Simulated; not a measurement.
CH6NNaOSi: results and run times by method

CH6NNaOSi has 11 atoms, and is taken here as neutral and with spin multiplicity 1. A run at the r²SCAN-D4/def2-SVP level (105 basis functions) finished in 2.4 s, on 2 threads of an Arm Neoverse V1. Every run below took under ten seconds.

Neighbour distances include: Na–Si 2.86 Å, Si–O 1.65 Å, Si–N 1.67 Å, Na–N 2.07 Å. Single points, computed with an electronic-structure code. Each run used 2 threads of an Arm Neoverse V1.

Method     Basis                     Energy (hartree)  Wall time  Notes
r²SCAN-D4  def2-SVP (105 functions)  −623.09615        2.4 s      no search from other starts
HF         STO-3G (39 functions)     −613.92764        0.18 s

No ratio is drawn from the two times, since the runs differ in settings.

The r²SCAN-D4/def2-SVP run was launched with:
    dft run input.yaml --threads 2 --pin off --max-ram 4350MiB --events-out events.jsonl --progress --plain --runs-dir runs

Times are wall-clock times, each measured once on a shared host, where other jobs can slow it. The program was a development build of December 2026, and later builds may differ in speed. Unless noted, its times include a search for a lower state from other starts. Results belong to these settings; their convergence is not shown here.
